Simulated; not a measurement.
# The cost of calculations on C6H7FGe

C6H7FGe (SMILES CC#[C][GeH]([F])[C]#CC) has 15 atoms, and is taken here as neutral and with spin multiplicity 1. A run at the CCSD(T)/def2-SVP level (165 basis functions) finished in 95 s, on 4 threads of an Arm Neoverse V1. Every run below took under five minutes.

Neighbour distances include: Ge–F 1.75 Å, Ge–C 1.89 Å, C–C 1.22 to 1.46 Å, Ge–H 1.53 Å. Single points, run with an electronic-structure code. Each run used 4 threads of an Arm Neoverse V1.

| Method | Basis | Energy (hartree) | Correlation energy (hartree) | Wall time | Notes |
| --- | --- | --- | --- | --- | --- |
| MP2 | def2-TZVPP (363 functions) | −2407.60972 | −1.43911 | 14 s | 16 frozen orbitals |
| CCSD(T) | def2-SVP (165 functions) | −2406.79229 | −1.27340 | 95 s | 16 frozen orbitals |

No cost ratio is given, since the runs differ in settings.

Another geometry was used too. Neighbour distances include: Ge–F 1.75 Å, Ge–C 1.89 Å, C–C 1.21 to 1.44 Å, Ge–H 1.50 Å. Single point, run with an electronic-structure code. Settings: def2-SVP (165 functions); no search from other starts. r²SCAN-D4 took 2.5 s on 4 threads of an Arm Neoverse V1. Result: energy −2408.91906 hartree.

The CCSD(T)/def2-SVP run was launched with `dft run input.yaml --threads 4 --pin off --max-ram 7830MiB --events-out events.jsonl --progress --plain --runs-dir runs`.

Times are wall-clock times, each measured once on a shared host, where other jobs can slow it. The times of the program are those of a development build of December 2026. Unless noted, its times include a search for a lower state from other starts. The results hold for the settings shown, and need not be converged.
